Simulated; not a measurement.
# Timings for Cs2CaH4: PBE, HSE06 and more

The system is a crystal of composition Cs2CaH4. A run at the HSE06 level (7 atoms, 4×4×4 k mesh) needed 1.8 min, on 4 threads of an Arm Neoverse V1. Every run below took under five minutes.

Cell: 7 atoms, space group I4/mmm, edges of 8.414 Å, angles of 148.3°, 148.3° and 45.4°, 23.37 Å³ per atom. Single points with forces, stress and bands on a path, run with an electronic-structure code. Settings: no spin polarisation. Each one ran with 4 threads of an Arm Neoverse V1.

| Method | Basis | k mesh | Gap (eV) | Pressure (GPa) | Largest force (eV/Å) | Wall time |
| --- | --- | --- | --- | --- | --- | --- |
| PBE | PAW, 420 eV | 8×8×8 | 3.00 | 0.3 | 0.012 | 5.7 s |
| r²SCAN | PAW, 500 eV | 8×8×8 | 3.45 | 0.0 | 0.000 | 8.9 s |
| HSE06 | PAW, 420 eV | 4×4×4 | 4.07 | 0.1 | 0.016 | 1.8 min |
| PBE0 | PAW, 420 eV | 4×4×4 | 4.79 | 0.1 | 0.017 | 1.8 min |

No ratio to PBE is drawn for r²SCAN, HSE06 or PBE0, since the runs differ in settings.

Starting cell: 7 atoms, space group I4/mmm, edges of 8.409 Å, angles of 148.2°, 148.2° and 45.5°, 23.47 Å³ per atom. Relaxations of cell and atoms, computed with an electronic-structure code. Settings: an 8×8×8 k mesh; no spin polarisation.

| Method | Basis | Relaxed volume (Å³/atom) | Gap (eV) | Wall time | Hardware |
| --- | --- | --- | --- | --- | --- |
| PBE | PAW, 420 eV | 23.72 | 3.02 | 42 s | 1 thread, Arm Neoverse V1 |
| r²SCAN | PAW, 500 eV | 23.38 | 3.45 | 77 s | 1 thread, Intel Xeon Platinum 8259CL (Cascade Lake) |

No ratio is drawn from the two times, since the runs differ in hardware and settings.

The HSE06 run was launched with `dft run input.yaml --threads 4 --pin off --max-ram 5529MiB --backend cpu --events-out ev --progress --plain --runs-dir out`.

Each time is the wall time of a single run on a host shared with other jobs, which makes it rough. The times of the program are those of a development build of December 2026. Gaps are read on the k mesh, which can miss the band edges. The results hold for the settings shown, and need not be converged.
